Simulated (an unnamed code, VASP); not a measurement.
# What PBE and G₀W₀@PBEsol cost for KZnF3

The system is a crystal of composition KZnF3. A run at the G₀W₀@PBEsol level (5 atoms, 4×4×4 k mesh) finished in 4.7 min in VASP, with 1 MPI rank on an Intel Xeon 6975P-C (Granite Rapids).

Cell: 5 atoms, space group Pm-3m, edges of 4.046 Å, angles of 90°, 13.25 Å³ per atom. Single points, computed with VASP 6.6.1. Settings: no spin polarisation.

| Method | Basis | k mesh | Gap (eV) | Pressure (GPa) | Wall time | Hardware | Notes |
| --- | --- | --- | --- | --- | --- | --- | --- |
| PBE | PAW (F, K_sv, Zn), 520 eV | 6×6×6 | 3.80 | 5.2 | 39 s | 1 MPI rank, Intel Xeon 6975P-C (Granite Rapids) | also fields on a grid |
| r²SCAN | PAW (F, K_sv, Zn), 520 eV | 6×6×6 | 4.59 | 0.3 | 2.0 min | 1 MPI rank, Intel Xeon 6975P-C (Granite Rapids) | also fields on a grid |
| HF | PAW (F, K_sv, Zn), 520 eV | 4×4×4 | 17.00 | 3.9 | 20 min | 1 MPI rank, Intel Xeon Platinum 8488C (Sapphire Rapids) | PRECFOCK = Fast |
| HSE06 | PAW (F, K_sv, Zn), 520 eV | 4×4×4 | 6.24 | 2.6 | 62 min | 1 MPI rank, Intel Xeon Platinum 8259CL (Cascade Lake) |  |
| PBE0 | PAW (F, K_sv, Zn), 520 eV | 4×4×4 | 7.00 | 2.3 | 21 min | 1 MPI rank, AMD EPYC 7R43 (Zen 3) | PRECFOCK = Fast |
| G₀W₀@PBEsol | PAW (F_GW, K_sv_GW, Zn_GW), 500 eV | 4×4×4 | 8.28 | – | 4.7 min | 1 MPI rank, Intel Xeon 6975P-C (Granite Rapids) | 59 bands; screening to 100 eV; PRECFOCK = Fast |

On like hardware and at like settings, r²SCAN took about 3.1 times as long as PBE. No ratio to PBE is drawn for HSE06, PBE0 or G₀W₀@PBEsol, since the runs differ in hardware or settings. The gap is 0.79 eV wider with r²SCAN than with PBE. The 8.28 eV of G₀W₀@PBEsol is a quasiparticle gap; its starting point has 3.70 eV. The times of r²SCAN, HF, HSE06 and PBE0 include a first step with PBE, which took 31 s, 16 s, 34 s and 17 s. Of the 4.7 min for G₀W₀@PBEsol, the GW step itself took 3.1 min. A busy host probably lengthened the run of HF.

The cell is the same as above. Single points with forces and stress, computed with the unnamed code. Settings: no spin polarisation.

| Method | Basis | k mesh | Gap (eV) | Pressure (GPa) | Hardware | Notes |
| --- | --- | --- | --- | --- | --- | --- |
| PBEsol | PAW, 420 eV | 4×4×4 | 3.72 | 0.4 | 4 threads, Arm Neoverse N1 |  |
| r²SCAN | PAW, 500 eV | 6×6×6 | 4.64 | 0.0 | 4 threads, Intel Xeon at 2.5 GHz (Skylake/Cascade Lake) | also bands on a path |
| HF | PAW, 420 eV | 4×4×4 | 17.22 | 3.1 | 1 × NVIDIA H100 + 2 threads, AMD EPYC 7R13 (Zen 3) | also bands on a path and fields on a grid |
| HSE06 | PAW, 420 eV | 4×4×4 | 6.36 | 2.0 | 4 threads, Arm Neoverse N1 |  |

The gap is 2.64 eV wider with HSE06 than with PBEsol.

Starting cell: 5 atoms, space group Pm-3m, edges of 4.128 Å, angles of 90°, 14.06 Å³ per atom. Relaxations of cell and atoms, run with VASP 6.6.1. Settings: plane waves to 600 eV with PAW (F, K_sv, Zn); a 6×6×6 k mesh; no spin polarisation.

| Method | Relaxed volume (Å³/atom) | Gap (eV) | Wall time | Hardware |
| --- | --- | --- | --- | --- |
| PBEsol | 13.35 | 3.63 | 52 s | 1 MPI rank, Intel Xeon 6975P-C (Granite Rapids) |
| r²SCAN | 13.28 | 4.58 | 6.8 min | 1 MPI rank, Intel Xeon Platinum 8259CL (Cascade Lake) |

No ratio is drawn from the two times, since the runs differ in hardware and settings. The cell relaxes to 13.28 Å³ per atom with r²SCAN, against 13.35 with PBEsol. The time of r²SCAN includes a first step with PBE, which took 40 s.

Each step of the G₀W₀@PBEsol run was launched with `mpirun -np 1 vasp_std > vasp.out`.

Times are wall-clock times, each measured once on a host shared with other jobs, which makes it rough. Gaps are read on the k mesh, which can miss the band edges. The results hold for the settings shown, and need not be converged.
